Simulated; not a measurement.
# What r²SCAN and CCSD(T) cost for GeSiNH5

GeSiNH5 (SMILES [NH2+]1[SiH2][GeH-]1) has 8 atoms, and is taken here as neutral and with spin multiplicity 1. A run at the CCSD(T)/def2-TZVP level (146 basis functions) finished in 37 s, on 2 threads of an AMD EPYC 7R43 (Zen 3). Every run below took under a minute.

Neighbour distances include: Ge–Si 2.35 Å, Ge–N 2.16 Å, Si–N 1.85 Å, Ge–H 1.62 Å. Single points, computed with an electronic-structure code. Hardware for each run: 2 threads of an AMD EPYC 7R43 (Zen 3).
- r²SCAN-D4 (def2-SVP, 89 functions; no search from other starts): 2.5 s; energy −2423.78329 hartree
- HF (STO-3G, 37 functions): 0.49 s; energy −2393.96653 hartree

No ratio is drawn from the two times, since the runs differ in settings.

Another geometry was used too. Neighbour distances include: Ge–Si 2.38 Å, Ge–N 2.18 Å, Si–N 1.85 Å, Ge–H 1.60 Å. Single point, computed with an electronic-structure code. Settings: def2-TZVP (146 functions). CCSD(T) (15 frozen orbitals) took 37 s on 2 threads of an AMD EPYC 7R43 (Zen 3). Result: energy −2422.30524 hartree, correlation energy −0.63045 hartree.

The CCSD(T)/def2-TZVP run was launched with `dft run input.yaml --threads 2 --pin off --max-ram 4350MiB --events-out events.jsonl --progress --plain --runs-dir runs`.

Each time is the wall time of a single run on a shared host, where other jobs can slow it. The times of the program are those of a development build of December 2026. Unless noted, its times include a search for a lower state from other starts. The results hold for the settings shown, and need not be converged.
